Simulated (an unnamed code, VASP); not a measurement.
# The cost of calculations on ZrSnO4

The system is a crystal of composition ZrSnO4. A run at the HSE06 level (6 atoms, 4×4×4 k mesh) took 38 s in the unnamed code, on one NVIDIA H100 GPU and 2 threads of an AMD EPYC 7R13 (Zen 3).

Cell: 6 atoms, space group Cmmm, edges of 4.831, 4.831 and 3.218 Å, angles of 90°, 90° and 90.6°, 12.52 Å³ per atom. Single points with forces, stress and bands on a path, run with the unnamed code. Settings: no spin polarisation.

| Method | Basis | k mesh | Gap (eV) | Pressure (GPa) | Largest force (eV/Å) | Wall time | Hardware |
| --- | --- | --- | --- | --- | --- | --- | --- |
| PBE | PAW, 420 eV | 6×6×8 | 2.24 | 5.3 | 0.279 | 5.5 s | 2 threads, AMD EPYC 7R13 (Zen 3) |
| r²SCAN | PAW, 500 eV | 6×6×8 | 2.84 | 0.0 | 0.000 | 8.5 s | 2 threads, AMD EPYC 7R13 (Zen 3) |
| HSE06 | PAW, 420 eV | 4×4×4 | 3.89 | −1.8 | 0.126 | 38 s | 1 × NVIDIA H100 + 2 threads, AMD EPYC 7R13 (Zen 3) |
| PBE0 | PAW, 420 eV | 4×4×4 | 4.64 | −1.8 | 0.114 | 35 s | 1 × NVIDIA H100 + 2 threads, AMD EPYC 7R13 (Zen 3) |

No ratio to PBE is drawn for r²SCAN, HSE06 or PBE0, since the runs differ in hardware or settings.

Starting cell: 6 atoms, space group Cmmm, edges of 4.884, 4.884 and 3.238 Å, angles of 90°, 90° and 90.5°, 12.87 Å³ per atom. Relaxations of cell and atoms, run with VASP 6.6.1. Settings: plane waves to 600 eV with PAW (O, Sn_d, Zr_sv); a 6×6×8 k mesh; no spin polarisation. Each one ran with 1 MPI rank on an AMD EPYC (Zen 5).

| Method | Relaxed volume (Å³/atom) | Gap (eV) |
| --- | --- | --- |
| PBEsol | 12.51 | 2.13 |
| r²SCAN | 12.54 | 2.82 |

From PBEsol to r²SCAN the gap goes from 2.13 to 2.82 eV.

Each step of the r²SCAN (VASP) run was launched with `mpirun -np 1 vasp_std > vasp.out`.

Each time is the wall time of a single run on a shared host, where other jobs can slow it. Other jobs may have used the GPU too. The times of the unnamed code are those of a development build of December 2026. Gaps are read on the k mesh, which can miss the band edges. Results belong to these settings; their convergence is not shown here.
